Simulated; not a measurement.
# What PBE and r²SCAN cost for RbCu4As3

The system is a crystal of composition RbCu4As3. A run at the r²SCAN level (8 atoms, 12×12×4 k mesh) needed 48 s, on 1 thread of an Intel Xeon 6975P-C (Granite Rapids). Every run below took under a minute.

Cell: 8 atoms, space group P-3m1, edges of 4.068, 4.068 and 11.233 Å, angles of 90°, 90° and 120°, 20.12 Å³ per atom. Single points with forces and stress, computed with an electronic-structure code. Settings: no spin polarisation. Each run used 1 thread of an Intel Xeon 6975P-C (Granite Rapids).

| Method | Basis | k mesh | Gap (eV) | Pressure (GPa) | Largest force (eV/Å) | Wall time |
| --- | --- | --- | --- | --- | --- | --- |
| PBE | PAW, 420 eV | 6×6×2 | none | 0.0 | 0.045 | 5.1 s |
| r²SCAN | PAW, 500 eV | 12×12×4 | none | −2.3 | 0.266 | 48 s |

No cost ratio is given, since the runs differ in settings.

The r²SCAN run was launched with `dft run input.yaml --threads 1 --pin off --max-ram 2560MiB --backend cpu --events-out ev --progress --plain --runs-dir out`.

Each time is the wall time of a single run on a shared host, where other jobs can slow it. The program was a development build of December 2026, and later builds may differ in speed. Results belong to these settings; their convergence is not shown here.
